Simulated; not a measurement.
# How long does B3LYP take for MnN3H9F3?

MnN3H9F3 has 16 atoms, and is taken here with a charge of −1 and with spin multiplicity 6, which need not be its ground state. A geometry optimisation at the B3LYP-D4/def2-SVPD level (235 basis functions) needed 3.7 min, on 4 threads of an Intel Xeon Platinum 8488C (Sapphire Rapids).

Neighbour distances at the start: Mn–F 2.11 Å, Mn–N 2.51 to 2.55 Å, N–H 1.01 Å. Geometry optimisations, computed with an electronic-structure code. Settings: def2-SVPD (235 functions); unrestricted; no search from other starts.
- PBE-D4: 2.1 min on 4 threads of an AMD EPYC 7B13 (Zen 3); energy −1619.30282 hartree
- B3LYP-D4: 3.7 min on 4 threads of an Intel Xeon Platinum 8488C (Sapphire Rapids); energy −1620.08368 hartree

No ratio is drawn from the two times, since the runs differ in hardware. The highest filled level lies above zero in at least one run, where the extra charge is then held only by the finite basis.

The B3LYP-D4 run was launched with `dft run in.yaml --threads 4 --pin off --events-out ev --progress --plain --max-ram 8704MiB`.

Times are wall-clock times, each measured once on a host shared with other jobs, which makes it rough. The times of the program are those of a development build of December 2026. The results hold for the settings shown, and need not be converged.
